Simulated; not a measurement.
# The cost of calculations on C2F3N

C2F3N (SMILES F[C-]=[N+]=C(F)F) has 6 atoms, and is taken here as neutral and with spin multiplicity 1. A run at the r²SCAN-D4/def2-SVP level (84 basis functions) needed 2.2 s, on 1 thread of an Arm Neoverse V1. Every run below took under ten seconds.

Neighbour distances: C–F 1.31 to 1.32 Å, C–N 1.24 to 1.25 Å. Single points, computed with an electronic-structure code. Hardware for each run: 1 thread of an Arm Neoverse V1.

| Method | Basis | Energy (hartree) | Wall time | Notes |
| --- | --- | --- | --- | --- |
| r²SCAN-D4 | def2-SVP (84 functions) | −429.85432 | 2.2 s | no search from other starts |
| HF | STO-3G (30 functions) | −422.53011 | 0.18 s |  |

No ratio is drawn from the two times, since the runs differ in settings.

The r²SCAN-D4/def2-SVP run was launched with `dft run input.yaml --threads 1 --pin off --max-ram 2610MiB --events-out events.jsonl --progress --plain --runs-dir runs`.

Times are wall-clock times, each measured once on a shared host, where other jobs can slow it. The times of the program are those of a development build of December 2026. Unless noted, its times include a search for a lower state from other starts. Results belong to these settings; their convergence is not shown here.
